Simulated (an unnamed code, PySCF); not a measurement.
# What r²SCAN and CCSD(T) cost for C5H6O

C5H6O (SMILES C=C=C(C)C=O) has 12 atoms, and is taken here as neutral and with spin multiplicity 1. A run at the CCSD(T)/def2-SVP level (114 basis functions) needed 18 s in the unnamed code, on 2 threads of an Arm Neoverse V2.

Neighbour distances: C–O 1.21 Å, C–C 1.31 to 1.50 Å, C–H 1.10 to 1.12 Å. Single points, run with the unnamed code. Each run used 2 threads of an Arm Neoverse V2.
- MP2 (def2-TZVPP, 270 functions; 6 frozen orbitals): 9.3 s; energy −268.75957 hartree, correlation energy −1.02525 hartree
- CCSD(T) (def2-SVP, 114 functions; 6 frozen orbitals): 18 s; energy −268.34869 hartree, correlation energy −0.91942 hartree

No ratio is drawn from the two times, since the runs differ in settings.

Another geometry was used too. Neighbour distances: C–O 1.21 Å, C–C 1.29 to 1.50 Å, C–H 1.08 to 1.11 Å. TDDFT calculation with polarisability, run with PySCF 2.14.0 (with in-house routines). Settings: def2-SVPD (171 functions); density fitting; PBE0 (6 singlets and 2 triplets). Result: lowest singlet excitation 3.87 eV, HOMO–LUMO gap 5.87 eV.

Another geometry was used too. Neighbour distances: C–O 1.20 Å, C–C 1.29 to 1.50 Å, C–H 1.08 to 1.11 Å. Single point, run with the unnamed code. Settings: def2-SVP (114 functions); no search from other starts. r²SCAN-D4 took 2.2 s on 2 threads of an Arm Neoverse V2. Result: energy −268.94304 hartree.

The CCSD(T)/def2-SVP run was launched with `dft run input.yaml --threads 2 --pin off --max-ram 4350MiB --events-out events.jsonl --progress --plain --runs-dir runs`.

Times are wall-clock times, each measured once on a host shared with other jobs, which makes it rough. The unnamed code was a development build of December 2026, and later builds may differ in speed. Unless noted, its times include a search for a lower state from other starts. Results belong to these settings; their convergence is not shown here.
